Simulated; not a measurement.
Hf12 at 2 levels of theory: results, times and hardware

The system is a slab of composition Hf12. A run at the r²SCAN+rVV10 level (12 atoms, 9×9×1 k mesh) needed 7.8 s, on one NVIDIA H100 GPU and 2 threads of an AMD EPYC 7R13 (Zen 3). Every run below took under five minutes.

Starting cell: 12 atoms, edges of 3.159, 4.999 and 30.591 Å, angles of 90°. Relaxation of the atoms, run with an electronic-structure code. Settings: plane waves to 420 eV with PAW (an earlier set); a 10×7×1 k mesh; no spin polarisation. PBEsol took 4.6 min on 4 threads of an Arm Neoverse V2. Result: no gap.

Another structure of this composition: 12 atoms, edges of 5.518, 5.518 and 29.636 Å, angles of 90°, 90° and 120°. Single point with forces, computed with an electronic-structure code. Settings: plane waves to 500 eV with PAW (an earlier set); a 9×9×1 k mesh; no spin polarisation. r²SCAN+rVV10 took 7.8 s on one NVIDIA H100 GPU and 2 threads of an AMD EPYC 7R13 (Zen 3). Result: no gap, largest force 0.937 eV/Å.

The forces show that the atoms are well away from equilibrium.

Times are wall-clock times, each measured once on a shared host, where other jobs can slow it. Other jobs may have used the GPU too. The times of the program are those of a development build of December 2026. Results belong to these settings; their convergence is not shown here.
